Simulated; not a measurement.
# The cost of calculations on CH6BIn

CH6BIn has 9 atoms, and is taken here as neutral and with spin multiplicity 1. A run at the r²SCAN-D4/def2-SVP level (84 basis functions) finished in 2.6 s, on 2 threads of an Intel Xeon at 2.5 GHz (Skylake/Cascade Lake).

Neighbour distances: In–C 2.35 Å, C–H 1.10 to 1.13 Å, B–H 1.17 to 1.19 Å. No bond of normal length joins CH3In and BH3, which come within 1.44 Å. Single points, computed with an electronic-structure code. Each run used 2 threads of an Intel Xeon at 2.5 GHz (Skylake/Cascade Lake).
- r²SCAN-D4 (def2-SVP, 84 functions; no search from other starts; core potential): 2.6 s; energy −256.59836 hartree
- HF (STO-3G, 43 functions): 1.2 s; energy −5748.02622 hartree

No ratio is drawn from the two times, since the runs differ in settings.

The r²SCAN-D4/def2-SVP run was launched with `dft run input.yaml --threads 2 --pin off --max-ram 4350MiB --events-out events.jsonl --progress --plain --runs-dir runs`.

Times are wall-clock times, each measured once on a host shared with other jobs, which makes it rough. The times of the program are those of a development build of December 2026. Unless noted, its times include a search for a lower state from other starts. The results hold for the settings shown, and need not be converged.
